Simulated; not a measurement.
# The cost of calculations on CuGaGeSe4

The system is a crystal of composition CuGaGeSe4. A run at the HSE06 level (7 atoms, 4×4×4 k mesh) finished in 4.8 min, on 4 threads of an Arm Neoverse V1.

Cell: 7 atoms, space group I-4, edges of 6.661 Å, angles of 131.1°, 131.1° and 71.6°, 23.44 Å³ per atom. Single points with forces, stress and bands on a path, run with an electronic-structure code. Settings: no spin polarisation. Each run used 4 threads of an Arm Neoverse V1.

| Method | Basis | k mesh | Gap (eV) | Pressure (GPa) | Largest force (eV/Å) | Wall time |
| --- | --- | --- | --- | --- | --- | --- |
| PBE | PAW, 420 eV | 6×6×6 | 0.87 | 2.3 | 0.288 | 27 s |
| r²SCAN | PAW, 500 eV | 6×6×6 | 1.21 | 0.0 | 0.002 | 33 s |
| HSE06 | PAW, 420 eV | 4×4×4 | 1.88 | 0.3 | 0.237 | 4.8 min |
| PBE0 | PAW, 420 eV | 4×4×4 | 2.51 | 0.1 | 0.254 | 4.6 min |

No ratio to PBE is drawn for r²SCAN, HSE06 or PBE0, since the runs differ in settings.

Starting cell: 7 atoms, space group I-4, edges of 6.742 Å, angles of 131.2°, 131.2° and 71.4°, 24.22 Å³ per atom. Relaxation of cell and atoms, computed with an electronic-structure code. Further output: fields on a grid. Settings: plane waves to 500 eV with PAW; a 6×6×6 k mesh; no spin polarisation. r²SCAN took 2.2 min on 4 threads of an Arm Neoverse V1. Result: relaxed volume 23.44 Å³/atom, gap 1.21 eV.

The HSE06 run was launched with `dft run input.yaml --threads 4 --pin off --max-ram 5529MiB --backend cpu --events-out ev --progress --plain --runs-dir out`.

Times are wall-clock times, each measured once on a host shared with other jobs, which makes it rough. The times of the program are those of a development build of December 2026. Gaps are read on the k mesh, which can miss the band edges. The results hold for the settings shown, and need not be converged.
